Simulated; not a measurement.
# C2H6CuP at 10 levels of theory: results, times and hardware

C2H6CuP has 10 atoms, and is taken here as neutral and with spin multiplicity 1. A run at the CCSD(T)/def2-TZVP level (180 basis functions) finished in 47 s, on 4 threads of an Arm Neoverse V1, building on an earlier run.

Neighbour distances include: Cu–P 2.18 Å, Cu–C 1.89 Å, C–C 1.35 Å, P–H 1.42 Å. Single points, computed with an electronic-structure code. Settings: no search from other starts. Each run used 4 threads of an Arm Neoverse V1.

| Method | Basis | Energy (hartree) | Correlation energy (hartree) | HOMO–LUMO gap (eV) | Wall time | Notes |
| --- | --- | --- | --- | --- | --- | --- |
| BLYP-D4 | def2-TZVP (180 functions) | −2061.78144 | – | 3.43 | 2.0 s | started from an earlier run |
| revPBE-D4 | def2-TZVP (180 functions) | −2061.54919 | – | 3.38 | 2.0 s | started from an earlier run |
| r²SCAN-D4 | def2-TZVP (180 functions) | −2061.62186 | – | 3.65 | 4.2 s | started from an earlier run |
| HF | STO-3G (43 functions) | −2035.37152 | – | 6.26 | 0.35 s |  |
| B3LYP-D4 | def2-TZVP (180 functions) | −2061.79646 | – | 4.94 | 2.8 s | started from an earlier run |
| HSE06-D4 | def2-TZVP (180 functions) | −2061.21711 | – | 4.50 | 3.0 s | started from an earlier run |
| PBE0-D4 | def2-TZVP (180 functions) | −2061.23281 | – | 5.28 | 2.9 s | started from an earlier run |
| B2PLYP | def2-TZVP (180 functions) | −2061.20041 | – | – | 4.3 s | 16 frozen orbitals; started from an earlier run |
| RPA@PBE | def2-TZVP (180 functions) | −2060.20173 | −1.40888 | – | 4.3 s | 16 frozen orbitals; started from an earlier run |
| CCSD(T) | def2-TZVP (180 functions) | −2059.84894 | −0.97106 | – | 47 s | 16 frozen orbitals; started from an earlier run |

No ratio to BLYP-D4/def2-TZVP is drawn for the higher levels, because of a start from an earlier run.

The CCSD(T)/def2-TZVP run was launched with `dft run in.yaml --threads 4 --pin off --events-out ev --progress --plain --max-ram 3916MiB`.

Each time is the wall time of a single run on a host shared with other jobs, which makes it rough. The times of the program are those of a development build of December 2026. The results hold for the settings shown, and need not be converged.
